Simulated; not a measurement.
Timings for C2H6BClGe: BLYP, CCSD(T) and more

C2H6BClGe (SMILES C[B]1[CH2][GeH]1[Cl]) has 11 atoms, and is taken here as neutral and with spin multiplicity 1. A run at the CCSD(T)/def2-TZVPP level (267 basis functions) took 5.0 min, on 4 threads of an Arm Neoverse V2.

Neighbour distances include: Ge–Cl 2.16 Å, Ge–C 2.26 Å, B–Ge 1.99 Å, B–C 1.46 to 1.55 Å. Single points, computed with an electronic-structure code. Each one ran with 4 threads of an Arm Neoverse V2.

Method     Basis                       Energy (hartree)  Correlation energy (hartree)  HOMO–LUMO gap (eV)  Dipole (D)  Wall time  Notes
BLYP-D4    def2-TZVPP (267 functions)  −2641.94498       –                             3.64                –           2.7 s
revPBE-D4  def2-TZVPP (267 functions)  −2641.68481       –                             3.70                –           2.7 s
B97M-V     def2-TZVPP (267 functions)  −2641.44327       –                             4.08                –           12 s
r²SCAN-D4  def2-TZVPP (267 functions)  −2641.82951       –                             4.04                1.73        7.0 s      also forces
HSE06-D4   def2-TZVPP (267 functions)  −2641.37734       –                             4.68                –           4.8 s
LC-ωPBE    def2-TZVPP (267 functions)  −2641.44857       –                             9.94                –           3.5 s
PBE0-D4    def2-TZVPP (267 functions)  −2641.39161       –                             5.44                –           4.5 s
B2PLYP     def2-TZVPP (267 functions)  −2641.32808       –                             –                   –           8.0 s      17 frozen orbitals
MP2        def2-QZVPP (510 functions)  −2640.07982       −1.20093                      –                   –           34 s       17 frozen orbitals
RPA@PBE    def2-TZVPP (267 functions)  −2640.21407       −1.46201                      –                   –           7.0 s      17 frozen orbitals
CCSD(T)    def2-TZVPP (267 functions)  −2639.79551       −0.97565                      –                   –           5.0 min    17 frozen orbitals

On like hardware and at like settings, B2PLYP/def2-TZVPP took about 3.0 times as long as BLYP-D4/def2-TZVPP, RPA@PBE/def2-TZVPP about 2.6 times and CCSD(T)/def2-TZVPP about 110 times. No ratio to BLYP-D4/def2-TZVPP is drawn for r²SCAN-D4/def2-TZVPP or MP2/def2-QZVPP, since the runs differ in settings.

The CCSD(T)/def2-TZVPP run was launched with:
    dft run in.yaml --threads 4 --pin off --events-out ev --progress --plain --max-ram 10444MiB

Times are wall-clock times, each measured once on a shared host, where other jobs can slow it. The program was a development build of December 2026, and later builds may differ in speed. Unless noted, its times include a search for a lower state from other starts. The results hold for the settings shown, and need not be converged.
